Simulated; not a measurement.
# The cost of calculations on C3H11BClN

C3H11BClN has 17 atoms, and is taken here with a charge of +1 and with spin multiplicity 2. A run at the PBE0-D3(BJ)-ATM/aug-cc-pVTZ level (533 basis functions) finished in 61 s, on 4 threads of an Arm Neoverse V1. Every run below took under five minutes.

Neighbour distances include: B–Cl 1.89 Å, C–N 1.47 Å, B–N 1.64 Å, B–C 1.60 Å. Single points with forces, computed with an electronic-structure code. Settings: unrestricted. Hardware for each run: 4 threads of an Arm Neoverse V1.
- LC-ωPBE (def2-TZVPP, 351 functions): 36 s; energy −660.31810 hartree
- PBE0-D3(BJ)-ATM (aug-cc-pVTZ, 533 functions): 61 s; energy −660.19101 hartree

No cost ratio is given, since the runs differ in settings.

The PBE0-D3(BJ)-ATM/aug-cc-pVTZ run was launched with `dft run in.yaml --threads 4 --pin off --events-out ev --progress --plain --max-ram 11315MiB`.

Times are wall-clock times, each measured once on a host shared with other jobs, which makes it rough. The times of the program are those of a development build of December 2026. Unless noted, its times include a search for a lower state from other starts. Results belong to these settings; their convergence is not shown here.
